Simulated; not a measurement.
# Timings for YNi4Si: LDA, r²SCAN and more

The system is a crystal of composition YNi4Si. A relaxation of cell and atoms at the r²SCAN level (6 atoms, 8×8×10 k mesh) took 22 s, on 8 threads of an Intel Xeon 6975P-C (Granite Rapids).

Starting cell: 6 atoms, space group Cmmm, edges of 4.774, 4.774 and 3.909 Å, angles of 90°, 90° and 116.5°, 13.29 Å³ per atom. Relaxations of cell and atoms, computed with an electronic-structure code. Settings: an 8×8×10 k mesh; no spin polarisation.
- LDA (plane waves to 420 eV with PAW): 1.8 min on 2 threads of an Arm Neoverse V2; relaxed volume 12.73 Å³/atom, no gap
- PBEsol (plane waves to 420 eV with PAW): 69 s on 2 threads of an Arm Neoverse V2; relaxed volume 13.13 Å³/atom, no gap
- r²SCAN (plane waves to 500 eV with PAW; also fields on a grid): 22 s on 8 threads of an Intel Xeon 6975P-C (Granite Rapids); relaxed volume 13.30 Å³/atom, no gap

No ratio to LDA is drawn for r²SCAN, since the runs differ in hardware and settings.

The r²SCAN run was launched with `dft run input.yaml --threads 8 --pin off --max-ram 20480MiB --backend cpu --events-out ev --progress --plain --runs-dir out`.

Times are wall-clock times, each measured once on a host shared with other jobs, which makes it rough. The program was a development build of December 2026, and later builds may differ in speed. The results hold for the settings shown, and need not be converged.
